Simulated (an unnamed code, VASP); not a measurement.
CsLiBr2: results and run times by method

The system is a crystal of composition CsLiBr2. A relaxation of cell and atoms at the r²SCAN+rVV10 level (8 atoms, 4×4×4 k mesh) finished in 2.2 h in VASP, with 1 MPI rank on an AMD EPYC (Zen 5).

Starting cell: 8 atoms, space group I-42d, edges of 7.006 Å, angles of 111.8°, 111.8° and 104.9°, 32.94 Å³ per atom. Relaxation of cell and atoms, run with VASP 6.6.1. Settings: plane waves to 830 eV with PAW (Br, Cs_sv, Li_sv); a 4×4×4 k mesh; no spin polarisation. r²SCAN+rVV10 took 2.2 h with 1 MPI rank on an AMD EPYC (Zen 5). Result: relaxed volume 33.03 Å³/atom, gap 4.85 eV.

The time of r²SCAN+rVV10 includes a first relaxation with PBE, which took 23 min.

Starting cell: 8 atoms, space group P1, edges of 7.001, 6.936 and 7.006 Å, angles of 111.5°, 112.2° and 104.6°, 32.66 Å³ per atom. Relaxation of cell and atoms, run with the unnamed code. Settings: plane waves to 420 eV with PAW; a 4×4×4 k mesh; no spin polarisation; PBEsol. Result: relaxed volume 32.97 Å³/atom, gap 4.13 eV.

Each step of the r²SCAN+rVV10 run was launched with:
    mpirun -np 1 vasp_std > vasp.out

Times are wall-clock times, each measured once on a host shared with other jobs, which makes it rough. Gaps are read on the k mesh, which can miss the band edges. The results hold for the settings shown, and need not be converged.
